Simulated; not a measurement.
# How long does RPA@HF take for C3H4ClF?

C3H4ClF (SMILES C=C(Cl)CF) has 9 atoms, and is taken here as neutral and with spin multiplicity 3, which need not be its ground state. A run at the RPA@HF/pcseg-2 level (210 basis functions) took 10 s, on 2 threads of an Arm Neoverse V1. Every run below took under a minute.

Neighbour distances: C–Cl 1.73 Å, C–F 1.37 Å, C–C 1.32 to 1.49 Å, C–H 1.08 to 1.10 Å. Single points, computed with an electronic-structure code. Settings: pcseg-2 (210 functions); unrestricted. Hardware for each run: 2 threads of an Arm Neoverse V1.
- BLYP-D3(BJ) (also forces): 8.0 s; energy −676.64564 hartree, dipole 0.88 D
- RPA@HF (9 frozen orbitals): 10 s; energy −675.83716 hartree, correlation energy −1.03308 hartree

No cost ratio is given, since the runs differ in settings.

The RPA@HF run was launched with `dft run in.yaml --threads 2 --pin off --events-out ev --progress --plain --max-ram 4352MiB`.

Times are wall-clock times, each measured once on a shared host, where other jobs can slow it. The program was a development build of December 2026, and later builds may differ in speed. Unless noted, its times include a search for a lower state from other starts. The results hold for the settings shown, and need not be converged.
